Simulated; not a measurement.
# The cost of calculations on Mg2EuP2

The system is a crystal of composition Mg2EuP2. A relaxation of cell and atoms at the r²SCAN level (5 atoms, 9×9×6 k mesh) took 68 s, on 8 threads of an Arm Neoverse V1. Every run below took under five minutes.

Starting cell: 5 atoms, space group P-3m1, edges of 4.285, 4.285 and 7.108 Å, angles of 90°, 90° and 120°, 22.60 Å³ per atom. Relaxations of cell and atoms, computed with an electronic-structure code. Further output: populations. Settings: a 9×9×6 k mesh; spin-polarised.
- PBE (plane waves to 420 eV with PAW; also fields on a grid): 17 s on 8 threads of an AMD EPYC 7B13 (Zen 3); relaxed volume 22.33 Å³/atom, no gap, net moment 7.00 μB
- PBEsol (plane waves to 420 eV with PAW; also fields on a grid): 20 s on 8 threads of an AMD EPYC 7R43 (Zen 3); relaxed volume 21.50 Å³/atom, no gap, net moment 7.00 μB
- r²SCAN (plane waves to 500 eV with PAW): 68 s on 8 threads of an Arm Neoverse V1; relaxed volume 22.34 Å³/atom, no gap, net moment 7.00 μB

No ratio to PBE is drawn for r²SCAN, since the runs differ in hardware and settings.

The r²SCAN run was launched with `dft run input.yaml --threads 8 --pin off --max-ram 14336MiB --backend cpu --events-out ev --progress --plain --runs-dir out`.

Times are wall-clock times, each measured once on a host shared with other jobs, which makes it rough. The times of the program are those of a development build of December 2026. Some runs may not have reached the lowest state. The results hold for the settings shown, and need not be converged.
